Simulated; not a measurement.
# Si11PO24: results and run times by method

The system is a supercell of composition Si11PO24 with a charge of +1 per cell. A run at the HSE06 level (36 atoms, 1×1×1 shifted k mesh) needed 22 s, on 8 threads of an Arm Neoverse V1, building on an earlier run.

Cell: 36 atoms, edges of 7.454, 7.454 and 10.042 Å, angles of 70.3°, 70.3° and 71.4°, 13.36 Å³ per atom. Single points with forces, run with an electronic-structure code. Settings: a 1×1×1 shifted k mesh; no spin polarisation. Each run used 8 threads of an Arm Neoverse V1.

| Method | Basis | Gap (eV) | Largest force (eV/Å) | Wall time | Notes |
| --- | --- | --- | --- | --- | --- |
| PBE | PAW (an earlier set), 550 eV | 5.94 | 0.027 | 3.6 s |  |
| r²SCAN | PAW (an earlier set), 500 eV | 6.61 | 0.396 | 5.3 s |  |
| HSE06 | PAW (an earlier set), 420 eV | 7.82 | 0.548 | 22 s | started from an earlier run; also populations and analysis of states |

No ratio to PBE is drawn for r²SCAN or HSE06, since the runs differ in settings.

The HSE06 run was launched with `dft run input.yaml --threads 8 --pin off --max-ram 18841MiB --backend cpu --events-out ev --progress --plain --runs-dir out`.

Each time is the wall time of a single run on a shared host, where other jobs can slow it. The times of the program are those of a development build of December 2026. Gaps lie between the cell's highest filled and lowest empty level on the k mesh. The 1×1×1 mesh is coarse, and a denser one would cost more. Results belong to these settings; their convergence is not shown here.
